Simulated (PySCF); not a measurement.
# Timings for C8H14: ωB97X-D and PBE0

C8H14 (SMILES C=CC1CCCCC1) has 22 atoms, and is taken here as neutral and with spin multiplicity 1. An NMR calculation at the PBE0/pcSseg-1 level (206 basis functions) finished in 45 s in PySCF, on 1 thread of an Arm Neoverse V1. Every run below took under five minutes.

Neighbour distances: C–C 1.33 to 1.53 Å, C–H 1.09 to 1.11 Å. NMR calculation with field gradients and fields on a grid, computed with PySCF 2.14.0 (with in-house routines). Settings: pcSseg-1 (206 functions); density fitting. PBE0 took 45 s on 1 thread of an Arm Neoverse V1. Result: mean C shielding 124.7 ppm, mean H shielding 29.06 ppm, HOMO–LUMO gap 7.75 eV.

Another geometry was used too. Neighbour distances: C–C 1.33 to 1.54 Å, C–H 1.09 to 1.11 Å. NMR calculation, computed with PySCF 2.14.0 (with in-house routines). Settings: pcSseg-1 (206 functions); density fitting; continuum solvent, chloroform. ωB97X-D took 95 s on 1 thread of an Intel Xeon Platinum 8259CL (Cascade Lake). Result: mean C shielding 128.8 ppm, mean H shielding 29.00 ppm, HOMO–LUMO gap 11.30 eV.

Each time is the wall time of a single run on a host shared with other jobs, which makes it rough. The results hold for the settings shown, and need not be converged.
